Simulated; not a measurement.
The cost of calculations on CH2AlFO

CH2AlFO has 6 atoms, and is taken here with a charge of +1 and with spin multiplicity 2. A run at the CCSD(T)/def2-TZVPP level (163 basis functions) finished in 1.9 min, on 2 threads of an Arm Neoverse V1.

Neighbour distances include: Al–F 1.65 Å, Al–C 2.01 Å, C–O 1.21 Å, Al–H 1.57 Å. Single points, run with an electronic-structure code. Settings: unrestricted. Hardware for each run: 2 threads of an Arm Neoverse V1.

Method     Basis                       Energy (hartree)  Correlation energy (hartree)  Wall time  Notes
PBE-D4     def2-TZVPP (163 functions)  −456.24785        –                             3.0 s
r²SCAN-D4  def2-TZVPP (163 functions)  −456.47398        –                             8.0 s
B3LYP-D4   def2-TZVPP (163 functions)  −456.62761        –                             3.6 s
PBE0-D4    def2-TZVPP (163 functions)  −456.25868        –                             3.9 s
ωB97M-V    def2-TZVPP (163 functions)  −456.52023        –                             12 s
B2PLYP     def2-TZVPP (163 functions)  −456.35045        –                             7.5 s      8 frozen orbitals
MP2        def2-QZVPP (301 functions)  −455.81255        −0.70948                      22 s       8 frozen orbitals
CCSD(T)    def2-TZVPP (163 functions)  −455.80019        −0.71466                      1.9 min    8 frozen orbitals

No ratio to PBE-D4/def2-TZVPP is drawn for the higher levels, because of different settings or searches for a lower state.

The CCSD(T)/def2-TZVPP run was launched with:
    dft run in.yaml --threads 2 --pin off --events-out ev --progress --plain --max-ram 4352MiB

Times are wall-clock times, each measured once on a shared host, where other jobs can slow it. The times of the program are those of a development build of December 2026. Unless noted, its times include a search for a lower state from other starts. Results belong to these settings; their convergence is not shown here.
